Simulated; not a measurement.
# How long does PBE0 take for SeBr?

The system is a crystal of composition SeBr. A run at the PBE0 level (16 atoms, 2×2×4 k mesh) finished in 2.8 min, on 6 threads of an AMD EPYC 9R45 (Zen 5).

Starting cell: 16 atoms, space group P2_1/c, edges of 7.345, 14.282 and 4.974 Å, angles of 90°, 97.1° and 90°, 32.36 Å³ per atom. Relaxations of cell and atoms, run with an electronic-structure code. Settings: no spin polarisation.

| Method | Basis | k mesh | Relaxed volume (Å³/atom) | Gap (eV) | Wall time | Hardware |
| --- | --- | --- | --- | --- | --- | --- |
| PBE | PAW, 420 eV | 4×2×4 | 40.47 | 1.78 | 5.5 min | 4 threads, Arm Neoverse V2 |
| r²SCAN | PAW (an earlier set), 500 eV | 4×2×6 | 34.58 | 2.00 | 2.0 min | 6 threads, AMD EPYC 9R45 (Zen 5) |

No ratio is drawn from the two times, since the runs differ in hardware and settings.

Another cell: 16 atoms, space group P2_1/c, edges of 7.480, 14.600 and 5.090 Å, angles of 90°, 95.5° and 90°, 34.58 Å³ per atom. Single point with forces, stress, DOS, Bader charges, populations and fields on a grid, computed with an electronic-structure code. Settings: plane waves to 420 eV with PAW (an earlier set); a 2×2×4 k mesh; no spin polarisation. PBE0 took 2.8 min on 6 threads of an AMD EPYC 9R45 (Zen 5). Result: gap 3.47 eV, pressure −0.2 GPa, largest force 0.394 eV/Å.

The PBE0 run was launched with `dft run input.yaml --threads 6 --pin off --max-ram 14336MiB --backend cpu --events-out ev --progress --plain --runs-dir out`.

Times are wall-clock times, each measured once on a shared host, where other jobs can slow it. The program was a development build of December 2026, and later builds may differ in speed. Gaps are read on the k mesh, which can miss the band edges. The results hold for the settings shown, and need not be converged.
